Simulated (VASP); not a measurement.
# What PBE and r²SCAN cost for Ni3ZnN

The system is a crystal of composition Ni3ZnN. A relaxation of cell and atoms at the r²SCAN level (5 atoms, 10×10×10 k mesh) finished in 19 min in VASP, with 1 MPI rank on an Intel Xeon Platinum 8259CL (Cascade Lake).

Starting cell: 5 atoms, space group Pm-3m, edges of 3.727 Å, angles of 90°, 10.35 Å³ per atom. Relaxations of cell and atoms, run with VASP 6.6.1. Settings: plane waves to 600 eV with PAW (N, Ni, Zn).
- PBE (6×6×6 mesh; no spin polarisation): 86 s with 1 MPI rank on an Intel Xeon Platinum 8259CL (Cascade Lake); relaxed volume 10.69 Å³/atom, no gap
- PBEsol (6×6×6 mesh; spin-polarised; also populations): 1.9 min with 1 MPI rank on an Intel Xeon; relaxed volume 10.23 Å³/atom, no gap
- r²SCAN (10×10×10 mesh; no spin polarisation): 19 min with 1 MPI rank on an Intel Xeon Platinum 8259CL (Cascade Lake); relaxed volume 10.37 Å³/atom, no gap

No ratio to PBE is drawn for r²SCAN, since the runs differ in settings. The time of r²SCAN includes a first step with PBE, which took 1.9 min.

Each step of the r²SCAN run was launched with `mpirun -np 1 vasp_std > vasp.out`.

Each time is the wall time of a single run on a shared host, where other jobs can slow it. Some runs may not have reached the lowest state. Results belong to these settings; their convergence is not shown here.
